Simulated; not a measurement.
# How long does LC-ωPBE take for C2H8BFSe?

C2H8BFSe has 13 atoms, and is taken here with a charge of +1 and with spin multiplicity 2. A run at the LC-ωPBE/pcseg-2 level (275 basis functions) finished in 13 s, on 4 threads of an Arm Neoverse V2. Every run below took under a minute.

Neighbour distances: B–F 1.34 Å, B–C 1.56 Å, Se–H 1.47 Å, C–H 1.09 to 1.10 Å. No bond of normal length joins C2H6BF and H2Se, which come within 2.98 Å. Single point with forces, run with an electronic-structure code. Settings: pcseg-2 (275 functions); restricted open-shell. LC-ωPBE took 13 s on 4 threads of an Arm Neoverse V2. Result: energy −2606.66829 hartree.

Another geometry was used too. Neighbour distances: B–F 1.58 Å, B–C 1.48 to 1.66 Å, Se–H 1.20 to 1.84 Å, C–H 0.87 to 1.19 Å. No bond of normal length joins C2H5BF, H2Se and H, which come within 1.45 Å. The geometry need not be a minimum. Single point, run with an electronic-structure code. Settings: 6-31G* (104 functions); restricted open-shell; density fitting. RPA@HF (18 frozen orbitals) took 10 s on 4 threads of an Arm Neoverse V2. Result: energy −2604.19473 hartree, correlation energy −0.72539 hartree.

The LC-ωPBE/pcseg-2 run was launched with `dft run in.yaml --threads 4 --pin off --events-out ev --progress --plain --max-ram 11315MiB`.

Times are wall-clock times, each measured once on a host shared with other jobs, which makes it rough. The program was a development build of December 2026, and later builds may differ in speed. Unless noted, its times include a search for a lower state from other starts. Results belong to these settings; their convergence is not shown here.
